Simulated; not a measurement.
# LiBSi2H3Br: results and run times by method

LiBSi2H3Br has 8 atoms, and is taken here as neutral and with spin multiplicity 1. A run at the r²SCAN-D4/def2-SVP level (106 basis functions) finished in 2.6 s, on 2 threads of an Arm Neoverse V2. Every run below took under ten seconds.

Neighbour distances include: Si–Br 2.79 Å, B–Br 2.08 Å, Si–Si 2.27 Å, B–Si 2.07 Å. Single points, computed with an electronic-structure code. Hardware for each run: 2 threads of an Arm Neoverse V2.
- r²SCAN-D4 (def2-SVP, 106 functions; no search from other starts): 2.6 s; energy −3186.57455 hartree
- HF (STO-3G, 49 functions): 0.42 s; energy −3149.19842 hartree

No ratio is drawn from the two times, since the runs differ in settings.

The r²SCAN-D4/def2-SVP run was launched with `dft run input.yaml --threads 2 --pin off --max-ram 4350MiB --events-out events.jsonl --progress --plain --runs-dir runs`.

Times are wall-clock times, each measured once on a shared host, where other jobs can slow it. The program was a development build of December 2026, and later builds may differ in speed. Unless noted, its times include a search for a lower state from other starts. Results belong to these settings; their convergence is not shown here.
